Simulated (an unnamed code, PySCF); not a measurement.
# How long does CCSD(T) take for C4H4O2?

C4H4O2 (SMILES C=C(C=O)C=O) has 10 atoms, and is taken here as neutral and with spin multiplicity 1. A run at the CCSD(T)/def2-SVP level (104 basis functions) took 11 s in the unnamed code, on 2 threads of an Arm Neoverse V1.

Neighbour distances: C–O 1.21 Å, C–C 1.35 to 1.50 Å, C–H 1.10 to 1.12 Å. Single points, computed with the unnamed code. Each run used 2 threads of an Arm Neoverse V1.
- MP2 (def2-TZVPP, 242 functions; 6 frozen orbitals): 6.3 s; energy −304.68542 hartree, correlation energy −1.07847 hartree
- CCSD(T) (def2-SVP, 104 functions; 6 frozen orbitals): 11 s; energy −304.19550 hartree, correlation energy −0.94238 hartree

No cost ratio is given, since the runs differ in settings.

Another geometry was used too. Neighbour distances: C–O 1.20 Å, C–C 1.34 to 1.49 Å, C–H 1.08 to 1.11 Å. NMR calculation with field gradients, computed with PySCF 2.14.0 (with in-house routines). Settings: pcSseg-1 (122 functions); density fitting; PBE0. Result: mean C shielding 14.5 ppm, mean H shielding 23.03 ppm, HOMO–LUMO gap 4.70 eV.

Neighbour distances: C–O 1.20 Å, C–C 1.34 to 1.49 Å, C–H 1.08 to 1.11 Å. Single point, computed with the unnamed code. Settings: def2-SVP (104 functions); no search from other starts. r²SCAN-D4 took 1.8 s on 2 threads of an Arm Neoverse V1. Result: energy −304.82990 hartree, HOMO–LUMO gap 2.45 eV.

The CCSD(T)/def2-SVP run was launched with `dft run input.yaml --threads 2 --pin off --max-ram 5220MiB --events-out events.jsonl --progress --plain --runs-dir runs`.

Times are wall-clock times, each measured once on a host shared with other jobs, which makes it rough. The times of the unnamed code are those of a development build of December 2026. Unless noted, its times include a search for a lower state from other starts. Results belong to these settings; their convergence is not shown here.
